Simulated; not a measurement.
# Pt28 at 2 levels of theory: results, times and hardware

The system is a supercell of composition Pt28. A relaxation of the atoms at the r²SCAN level (28 atoms, 4×4×4 k mesh) needed 20 min, on 8 threads of an Intel Xeon at 2.7 GHz.

Starting cell: 28 atoms, edges of 8.358 Å, angles of 60°, 14.75 Å³ per atom. Relaxation of the atoms, run with an electronic-structure code. Further output: fields on a grid. Settings: plane waves to 500 eV with PAW; a 4×4×4 k mesh; no spin polarisation. r²SCAN took 20 min on 8 threads of an Intel Xeon at 2.7 GHz. Result: no gap.

Another structure of this composition, at the start: 28 atoms, edges of 8.260 Å, angles of 60°, 14.23 Å³ per atom. Relaxation of the atoms, computed with an electronic-structure code. Settings: plane waves to 420 eV with PAW; a 4×4×4 k mesh; no spin polarisation. LDA took 16 min on 4 threads of an Intel Xeon at 2.7 GHz. Result: no gap.

The r²SCAN run was launched with `dft run input.yaml --threads 8 --pin off --max-ram 20480MiB --backend cpu --events-out ev --progress --plain --runs-dir out`.

Each time is the wall time of a single run on a host shared with other jobs, which makes it rough. The program was a development build of December 2026, and later builds may differ in speed. The results hold for the settings shown, and need not be converged.
